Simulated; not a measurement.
# In2NH4O: results and run times by method

In2NH4O has 8 atoms, and is taken here as neutral and with spin multiplicity 2. A run at the CCSD(T)/def2-SVP level (100 basis functions) finished in 51 s, on 2 threads of an Intel Xeon Platinum 8488C (Sapphire Rapids). Every run below took under a minute.

Neighbour distances: In–O 2.00 to 2.10 Å, In–N 2.59 Å, In–H 1.80 Å, N–H 1.02 to 1.03 Å. Single points, computed with an electronic-structure code. Settings: unrestricted; core potential. Each run used 2 threads of an Intel Xeon Platinum 8488C (Sapphire Rapids).

| Method | Basis | Energy (hartree) | Correlation energy (hartree) | Wall time | Notes |
| --- | --- | --- | --- | --- | --- |
| MP2 | def2-TZVPP (218 functions) | −511.18117 | −1.02980 | 35 s | 10 frozen orbitals |
| CCSD(T) | def2-SVP (100 functions) | −510.55662 | −0.58085 | 51 s | 10 frozen orbitals |

No ratio is drawn from the two times, since the runs differ in settings.

The CCSD(T)/def2-SVP run was launched with `dft run input.yaml --threads 2 --pin off --max-ram 4350MiB --events-out events.jsonl --progress --plain --runs-dir runs`.

Each time is the wall time of a single run on a shared host, where other jobs can slow it. The program was a development build of December 2026, and later builds may differ in speed. Unless noted, its times include a search for a lower state from other starts. The results hold for the settings shown, and need not be converged.
